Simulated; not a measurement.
# Zn3O3: results and run times by method

Zn3O3 has 6 atoms, and is taken here as neutral and with spin multiplicity 1. A run at the PBE0-D4/def2-TZVP level (237 basis functions) needed 22 s, on 4 threads of an Arm Neoverse V2, building on an earlier run. Every run below took under a minute.

Neighbour distances: Zn–O 1.72 to 1.79 Å. Single points, run with an electronic-structure code. Settings: def2-TZVP (237 functions); no search from other starts; started from an earlier run. Each run used 4 threads of an Arm Neoverse V2.
- PBE-D4 (also forces): 5.0 s; energy −5562.88891 hartree, dipole 8.78 D
- r²SCAN-D4: 14 s; energy −5563.74766 hartree
- HF: 27 s; energy −5557.88461 hartree, HOMO–LUMO gap 1.90 eV
- PBE0-D4: 22 s; energy −5562.87604 hartree, HOMO–LUMO gap 0.57 eV
- r²SCAN0-D4: 34 s; energy −5563.54601 hartree, HOMO–LUMO gap 0.56 eV

No ratio to PBE-D4 is drawn for r²SCAN-D4, PBE0-D4 or r²SCAN0-D4, since the runs differ in settings.

The PBE0-D4 run was launched with `dft run in.yaml --threads 4 --pin off --events-out ev --progress --plain --max-ram 4787MiB`.

Times are wall-clock times, each measured once on a host shared with other jobs, which makes it rough. The program was a development build of December 2026, and later builds may differ in speed. Results belong to these settings; their convergence is not shown here.
